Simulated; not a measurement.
# What r²SCAN and CCSD(T) cost for C2H6OZn

C2H6OZn (SMILES OC[CH2][ZnH]) has 10 atoms, and is taken here as neutral and with spin multiplicity 1. A run at the CCSD(T)/def2-SVP level (103 basis functions) finished in 14 s, on 2 threads of an Arm Neoverse V2.

Neighbour distances include: Zn–C 2.00 Å, C–O 1.47 Å, C–C 1.53 Å, Zn–H 1.56 Å. Single points, computed with an electronic-structure code. Each run used 2 threads of an Arm Neoverse V2.
- MP2 (def2-TZVPP, 241 functions; 8 frozen orbitals): 6.0 s; energy −1933.36202 hartree, correlation energy −1.44371 hartree
- CCSD(T) (def2-SVP, 103 functions; 8 frozen orbitals): 14 s; energy −1932.38718 hartree, correlation energy −0.89095 hartree

No cost ratio is given, since the runs differ in settings.

Another geometry was used too. Neighbour distances include: Zn–C 2.02 Å, C–O 1.42 Å, C–C 1.52 Å, Zn–H 1.55 Å. Single point, computed with an electronic-structure code. Settings: def2-SVP (103 functions); no search from other starts. r²SCAN-D4 took 1.9 s on 2 threads of an Arm Neoverse V2. Result: energy −1933.92558 hartree.

The CCSD(T)/def2-SVP run was launched with `dft run input.yaml --threads 2 --pin off --max-ram 4350MiB --events-out events.jsonl --progress --plain --runs-dir runs`.

Each time is the wall time of a single run on a shared host, where other jobs can slow it. The times of the program are those of a development build of December 2026. Unless noted, its times include a search for a lower state from other starts. The results hold for the settings shown, and need not be converged.
